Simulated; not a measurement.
# The cost of calculations on CBNZn

CBNZn has 4 atoms, and is taken here as neutral and with spin multiplicity 1. A run at the r²SCAN-D4/def2-SVP level (73 basis functions) took 2.5 s, on 1 thread of an Arm Neoverse V1.

Neighbour distances: Zn–N 2.08 Å, C–N 1.19 Å, B–C 1.43 Å. Single points, run with an electronic-structure code. Hardware for each run: 1 thread of an Arm Neoverse V1.

| Method | Basis | Energy (hartree) | Wall time | Notes |
| --- | --- | --- | --- | --- |
| r²SCAN-D4 | def2-SVP (73 functions) | −1896.47396 | 2.5 s | no search from other starts |
| HF | STO-3G (33 functions) | −1872.50985 | 1.2 s |  |

No cost ratio is given, since the runs differ in settings.

The r²SCAN-D4/def2-SVP run was launched with `dft run input.yaml --threads 1 --pin off --max-ram 2610MiB --events-out events.jsonl --progress --plain --runs-dir runs`.

Each time is the wall time of a single run on a host shared with other jobs, which makes it rough. The times of the program are those of a development build of December 2026. Unless noted, its times include a search for a lower state from other starts. Results belong to these settings; their convergence is not shown here.
